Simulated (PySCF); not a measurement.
# Timings for C5H5Sm: r²SCAN and ωB97X

C5H5Sm has 11 atoms, and is taken here with a charge of +2 and with spin multiplicity 1. A run at the ωB97X level (128 basis functions) took 12 s in PySCF, on 2 threads of an Arm Neoverse V1, building on an earlier run. Every run below took under a minute.

Neighbour distances: Sm–C 2.56 Å, C–C 1.42 Å, C–H 1.10 Å. Single points with forces, run with PySCF 2.14.0. Settings: Sm lcecp-1-SVP with ECP51, C def2-SVP, H def2-SVP (128 functions); density fitting; 5 f electrons in the core, outside the multiplicity; started from an earlier run. Hardware for each run: 2 threads of an Arm Neoverse V1.

| Method | Energy (hartree) | HOMO–LUMO gap (eV) | Wall time |
| --- | --- | --- | --- |
| r²SCAN | −227.39851 | 3.38 | 14 s |
| ωB97X | −227.44635 | 9.10 | 12 s |

No cost ratio is given, because of a start from an earlier run.

The ωB97X run was launched with `OMP_NUM_THREADS=2 python run.py`.

Times are wall-clock times, each measured once on a host shared with other jobs, which makes it rough. Results belong to these settings; their convergence is not shown here.
